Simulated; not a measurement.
What r²SCAN and CCSD(T) cost for C5H2F3N

C5H2F3N (SMILES N#CCC#CC(F)(F)F) has 11 atoms, and is taken here as neutral and with spin multiplicity 1. A run at the CCSD(T)/def2-SVP level (136 basis functions) finished in 69 s, on 2 threads of an Arm Neoverse V2.

Neighbour distances: C–F 1.34 Å, C–N 1.16 Å, C–C 1.21 to 1.47 Å, C–H 1.10 Å. Single points, computed with an electronic-structure code. Hardware for each run: 2 threads of an Arm Neoverse V2.

Method   Basis                       Energy (hartree)  Correlation energy (hartree)  Wall time  Notes
MP2      def2-TZVPP (307 functions)  −545.10927        −1.68838                      15 s       9 frozen orbitals
CCSD(T)  def2-SVP (136 functions)    −544.17368        −1.40602                      69 s       9 frozen orbitals

No cost ratio is given, since the runs differ in settings.

Another geometry was used too. Neighbour distances: C–F 1.34 Å, C–N 1.14 Å, C–C 1.20 to 1.45 Å, C–H 1.10 Å. Single point, computed with an electronic-structure code. Settings: def2-SVP (136 functions); no search from other starts. r²SCAN-D4 took 2.8 s on 2 threads of an Arm Neoverse V2. Result: energy −545.24131 hartree, HOMO–LUMO gap 6.72 eV.

The CCSD(T)/def2-SVP run was launched with:
    dft run input.yaml --threads 2 --pin off --max-ram 5220MiB --events-out events.jsonl --progress --plain --runs-dir runs

Each time is the wall time of a single run on a host shared with other jobs, which makes it rough. The times of the program are those of a development build of December 2026. Unless noted, its times include a search for a lower state from other starts. The results hold for the settings shown, and need not be converged.
